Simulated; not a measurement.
# Mg3H5: results and run times by method

Mg3H5 has 8 atoms, and is taken here as neutral and with spin multiplicity 2. A run at the PBE-QIDH/6-31G* level (64 basis functions) needed 1.3 s, on 4 threads of an Arm Neoverse V2. Every run below took under ten seconds.

Neighbour distances: Mg–Mg 2.85 to 2.98 Å, Mg–H 1.75 to 1.95 Å. Single points, run with an electronic-structure code. Settings: unrestricted. Hardware for each run: 4 threads of an Arm Neoverse V2.
- PBE-D4 (def2-TZVPD, 150 functions; no search from other starts; started from an earlier run): 2.4 s; energy −602.78024 hartree
- r²SCAN-D4 (def2-TZVPD, 150 functions; no search from other starts; started from an earlier run): 5.5 s; energy −603.08282 hartree
- PBE0-D4 (def2-TZVPD, 150 functions; no search from other starts; started from an earlier run): 2.7 s; energy −602.84142 hartree
- PBE-QIDH (6-31G*, 64 functions; 3 frozen orbitals): 1.3 s; energy −602.49697 hartree

No ratio to PBE-D4/def2-TZVPD is drawn for r²SCAN-D4/def2-TZVPD, PBE0-D4/def2-TZVPD or PBE-QIDH/6-31G*, because of different settings or a start from an earlier run.

The PBE-QIDH/6-31G* run was launched with `dft run in.yaml --threads 4 --pin off --events-out ev --progress --plain --max-ram 3916MiB`.

Times are wall-clock times, each measured once on a shared host, where other jobs can slow it. The times of the program are those of a development build of December 2026. Unless noted, its times include a search for a lower state from other starts. The results hold for the settings shown, and need not be converged.
